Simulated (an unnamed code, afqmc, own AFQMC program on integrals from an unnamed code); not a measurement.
HOBr: results and run times by method

HOBr has 3 atoms, and is taken here as neutral and with spin multiplicity 3, which need not be its ground state. A run at the CCSDT(Q)/cc-pVTZ level (87 basis functions) took 17 s in the unnamed code, on one NVIDIA H100 GPU and 2 threads of an AMD EPYC 7R13 (Zen 3).

Neighbour distances: Br–H 1.57 Å, O–H 1.19 Å. The geometry need not be a minimum. Single points, run with the unnamed code.

Method          Basis                   Energy (hartree)  Correlation energy (hartree)  Wall time  Hardware                                            Notes
PBE             cc-pVTZ (87 functions)  −2649.43695       –                             10 s       1 thread, AMD EPYC 7R13 (Zen 3)                     unrestricted
revPBE          cc-pVTZ (87 functions)  −2649.66137       –                             11 s       1 thread, AMD EPYC 7R13 (Zen 3)                     unrestricted
r²SCAN          cc-pVTZ (87 functions)  −2649.84878       –                             33 s       1 thread, AMD EPYC 7R13 (Zen 3)                     unrestricted
HF              cc-pVTZ (87 functions)  −2647.81787       –                             4.5 s      1 thread, AMD EPYC 7R13 (Zen 3)                     unrestricted
B3LYP           cc-pVTZ (87 functions)  −2649.93029       –                             15 s       1 thread, AMD EPYC 7R13 (Zen 3)                     unrestricted
PBE0            cc-pVTZ (87 functions)  −2649.51968       –                             10 s       1 thread, AMD EPYC 7R13 (Zen 3)                     unrestricted
ωB97M-V         cc-pVTZ (87 functions)  −2649.72285       –                             15 s       1 thread, AMD EPYC 7R13 (Zen 3)                     unrestricted
B2PLYP          cc-pVTZ (87 functions)  −2649.42766       –                             11 s       1 thread, AMD EPYC 7R13 (Zen 3)                     15 frozen orbitals; unrestricted
MP2             cc-pVDZ (46 functions)  −2647.96750       −0.24845                      2.8 s      1 thread, Arm Neoverse V2                           15 frozen orbitals; unrestricted; density fitting; also forces
RPA@PBE         cc-pVTZ (87 functions)  −2648.40319       −0.69728                      14 s       1 thread, AMD EPYC 7R13 (Zen 3)                     15 frozen orbitals; unrestricted
SC-NEVPT2(4,4)  cc-pVTZ (87 functions)  −2648.16528       –                             4.5 s      1 × NVIDIA H100 + 2 threads, AMD EPYC 7R13 (Zen 3)  frozen core; restricted open-shell
CCSD(T)         cc-pVTZ (87 functions)  −2648.20866       −0.39076                      45 s       1 thread, AMD EPYC 7R13 (Zen 3)                     15 frozen orbitals; unrestricted; also forces
CCSDT(Q)        cc-pVTZ (87 functions)  −2648.21048       −0.39258                      17 s       1 × NVIDIA H100 + 2 threads, AMD EPYC 7R13 (Zen 3)  15 frozen orbitals; unrestricted

No ratio to PBE/cc-pVTZ is drawn for the higher levels, because of different hardware or settings or searches for a lower state. CCSDT(Q)/cc-pVTZ lies 1.82 millihartree below CCSD(T)/cc-pVTZ. A busy host probably lengthened the runs of r²SCAN/cc-pVTZ, PBE0/cc-pVTZ and ωB97M-V/cc-pVTZ.

The geometry is the same as above. Single point, computed with afqmc (an in-house AFQMC program). Settings: cc-pVTZ (87 functions); unrestricted; 14 correlated electrons; integrals made beforehand. AFQMC/CISD (phaseless, with the CISD trial state; statistical error 0.19 millihartree) result: energy −2648.20898 hartree.

The CCSDT(Q)/cc-pVTZ run was launched with:
    dft run in.yaml --threads 2 --pin off --events-out ev --progress --plain --max-ram 16896MiB --backend cuda --devices 0, --max-vram 18GiB

Each time is the wall time of a single run on a shared host, where other jobs can slow it. Other jobs may have used the GPU too. The unnamed code was a development build of December 2026, and later builds may differ in speed. Unless noted, its times include a search for a lower state from other starts. The results hold for the settings shown, and need not be converged.
